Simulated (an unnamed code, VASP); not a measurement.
# Timings for Zr2W5B: PBE and r²SCAN

The system is a crystal of composition Zr2W5B. A run at the r²SCAN level (16 atoms, 8×8×8 k mesh) needed 45 min in VASP, with 4 MPI ranks on an Intel Xeon Platinum 8488C (Sapphire Rapids).

Starting cell: 16 atoms, space group I4/mcm, edges of 7.433 Å, angles of 96.5°, 96.5° and 140.7°, 15.31 Å³ per atom. Relaxation of cell and atoms, computed with the unnamed code. Settings: plane waves to 420 eV with PAW; a 4×4×4 k mesh; no spin polarisation; PBE. Result: relaxed volume 17.08 Å³/atom, no gap.

Another cell: 16 atoms, space group I4/mcm, edges of 7.753 Å, angles of 96.2°, 96.2° and 141.6°, 17.08 Å³ per atom. Single point with forces and stress, computed with VASP 6.6.1. Settings: plane waves to 520 eV with PAW (B, W_sv, Zr_sv); an 8×8×8 k mesh; no spin polarisation. r²SCAN took 45 min with 4 MPI ranks on an Intel Xeon Platinum 8488C (Sapphire Rapids). Result: no gap, pressure −2.0 GPa, largest force 0.179 eV/Å.

The time of r²SCAN includes a first step with PBE, which took 18 min.

Each step of the r²SCAN run was launched with `mpirun -np 4 vasp_std > vasp.out`.

Each time is the wall time of a single run on a shared host, where other jobs can slow it. Results belong to these settings; their convergence is not shown here.
